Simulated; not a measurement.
CH10HfN2OSi: results and run times by method

CH10HfN2OSi (SMILES [CH3][Hf]([NH2])([NH2])[O][SiH3]) has 16 atoms, and is taken here as neutral and with spin multiplicity 1. A run at the CCSD(T)/def2-TZVPP level (362 basis functions) finished in 22 s, on one NVIDIA H100 GPU and 2 threads of an AMD EPYC 7R13 (Zen 3).

Neighbour distances include: Hf–O 1.95 Å, Hf–N 2.03 to 2.04 Å, Hf–C 2.23 Å, Si–O 1.63 Å. Single points, computed with an electronic-structure code. Settings: core potential. Each run used one NVIDIA H100 GPU and 2 threads of an AMD EPYC 7R13 (Zen 3).

Method      Basis                       Energy (hartree)  Correlation energy (hartree)  HOMO–LUMO gap (eV)  Dipole (D)  Wall time  Notes
LDA         def2-TZVPP (362 functions)  −563.52875        –                             4.88                –           2.2 s
revPBE-D4   def2-TZVPP (362 functions)  −566.61233        –                             4.95                –           2.1 s
B97M-V      def2-TZVPP (362 functions)  −566.56721        –                             5.29                –           6.0 s
r²SCAN-D4   def2-TZVPP (362 functions)  −566.54834        –                             5.60                1.78        3.4 s      also forces
HSE06-D4    def2-TZVPP (362 functions)  −566.25949        –                             6.21                –           4.0 s
PBE0-D4     def2-TZVPP (362 functions)  −566.28013        –                             6.98                –           3.9 s
r²SCAN0-D4  def2-TZVPP (362 functions)  −566.47022        –                             7.46                –           3.7 s
PBE-QIDH    def2-TZVPP (362 functions)  −566.08055        –                             –                   –           5.0 s      9 frozen orbitals
MP2         def2-QZVPP (679 functions)  −565.63020        −1.42317                      –                   –           4.6 s      9 frozen orbitals
RPA@PBE     def2-TZVPP (362 functions)  −566.19601        −2.09906                      –                   –           6.5 s      9 frozen orbitals
CCSD(T)     def2-TZVPP (362 functions)  −565.58633        −1.40110                      –                   –           22 s       9 frozen orbitals

No ratio to LDA/def2-TZVPP is drawn for the higher levels, because of different settings or a GPU on a shared host.

The CCSD(T)/def2-TZVPP run was launched with:
    dft run in.yaml --threads 2 --pin off --events-out ev --progress --plain --max-ram 22528MiB --backend cuda --devices 0, --max-vram 18GiB

Each time is the wall time of a single run on a shared host, where other jobs can slow it. Other jobs may have used the GPU too. The program was a development build of December 2026, and later builds may differ in speed. Unless noted, its times include a search for a lower state from other starts. Results belong to these settings; their convergence is not shown here.
